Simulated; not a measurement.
GaAlPH at 11 levels of theory: results, times and hardware

GaAlPH has 4 atoms, and is taken here as neutral and with spin multiplicity 1. A run at the CCSDT(Q)/cc-pVTZ level (125 basis functions) finished in 15 s, on one NVIDIA H100 GPU and 2 threads of an AMD EPYC 7R13 (Zen 3). Every run below took under a minute.

Neighbour distances: Ga–P 2.16 Å, Ga–Al 2.71 Å, P–H 1.44 Å. Single points, computed with an electronic-structure code. Settings: cc-pVTZ (125 functions).

Method    Energy (hartree)  Correlation energy (hartree)  Wall time  Hardware                                            Notes
PBE       −2508.67059       –                             12 s       1 thread, AMD EPYC 7R13 (Zen 3)                     unrestricted
r²SCAN    −2509.18072       –                             56 s       1 thread, AMD EPYC 7R13 (Zen 3)                     unrestricted
HF        −2506.50353       –                             37 s       1 thread, AMD EPYC 7R13 (Zen 3)                     unrestricted
B3LYP     −2509.34283       –                             8.0 s      1 thread, AMD EPYC 7R13 (Zen 3)                     unrestricted
PBE0      −2508.75404       –                             15 s       1 thread, AMD EPYC 7R13 (Zen 3)                     unrestricted
ωB97M-V   −2509.11039       –                             25 s       1 thread, AMD EPYC 7R13 (Zen 3)                     unrestricted
B2PLYP    −2508.59705       –                             30 s       1 thread, AMD EPYC 7R13 (Zen 3)                     24 frozen orbitals; unrestricted
RPA@PBE   −2506.96120       −0.50787                      19 s       1 thread, AMD EPYC 7R13 (Zen 3)                     24 frozen orbitals; unrestricted
CCSD(T)   −2506.81683       −0.31355                      16 s       1 × NVIDIA H100 + 2 threads, AMD EPYC 7R13 (Zen 3)  24 frozen orbitals; unrestricted
CCSDT(Q)  −2506.82116       −0.32076                      15 s       1 × NVIDIA H100 + 2 threads, AMD EPYC 7R13 (Zen 3)  24 frozen orbitals

No ratio to PBE is drawn for the higher levels, because of different hardware or settings or searches for a lower state. ⟨S²⟩ of the unrestricted determinant reaches 0.68, against 0.00 for a pure spin state. The T1 diagnostic reaches 0.095, so coupled cluster is less dependable here than usual.

Another geometry was used too. Neighbour distances: Ga–P 2.17 Å, Ga–Al 2.47 Å, P–H 1.43 Å. Single points, run with an electronic-structure code. Settings: cc-pVDZ (68 functions). Hardware for each run: 1 thread of an Arm Neoverse V1.

Method          Energy (hartree)  Wall time  Notes
PBE             −2508.57587       13 s       unrestricted
SC-NEVPT2(8,8)  −2506.62703       36 s       frozen core

No ratio is drawn from the two times, since the runs differ in settings.

The CCSDT(Q)/cc-pVTZ run was launched with:
    dft run in.yaml --threads 2 --pin off --events-out ev --progress --plain --max-ram 16896MiB --backend cuda --devices 0, --max-vram 18GiB

Each time is the wall time of a single run on a host shared with other jobs, which makes it rough. Other jobs may have used the GPU too. The times of the program are those of a development build of December 2026. Unless noted, its times include a search for a lower state from other starts. Results belong to these settings; their convergence is not shown here.
